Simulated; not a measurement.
# NdMnCoSi2: results and run times by method

The system is a crystal of composition NdMnCoSi2. A run at the r²SCAN level (5 atoms, 6×6×6 k mesh) needed 93 s, on 4 threads of an Intel Xeon Platinum 8559C (Emerald Rapids). Every run below took under five minutes.

Cell: 5 atoms, space group I-4m2, edges of 3.901, 3.901 and 5.941 Å, angles of 109.2°, 109.2° and 90°, 16.02 Å³ per atom. Single points with forces and stress, run with an electronic-structure code. Settings: a 6×6×6 k mesh. Each run used 4 threads of an Intel Xeon Platinum 8559C (Emerald Rapids).

| Method | Basis | Gap (eV) | Pressure (GPa) | Largest force (eV/Å) | Net moment (μB) | Wall time | Notes |
| --- | --- | --- | --- | --- | --- | --- | --- |
| PBE+U | PAW, 420 eV | none | −2.4 | 1.624 | – | 9.6 s | U = 6 eV on Nd; no spin polarisation |
| PBEsol+U | PAW, 420 eV | none | −4.6 | – | 6.04 | 10 s | U = 6 eV on Nd; spin-polarised; also populations |
| r²SCAN | PAW, 500 eV | none | 0.8 | – | 0.46 | 93 s | spin-polarised; also populations |

No ratio to PBE+U is drawn for r²SCAN, since the runs differ in settings. The forces show that the atoms are well away from equilibrium.

The r²SCAN run was launched with `dft run input.yaml --threads 4 --pin off --max-ram 6144MiB --backend cpu --events-out ev --progress --plain --runs-dir out`.

Each time is the wall time of a single run on a shared host, where other jobs can slow it. The times of the program are those of a development build of December 2026. Some runs may not have reached the lowest state. Results belong to these settings; their convergence is not shown here.
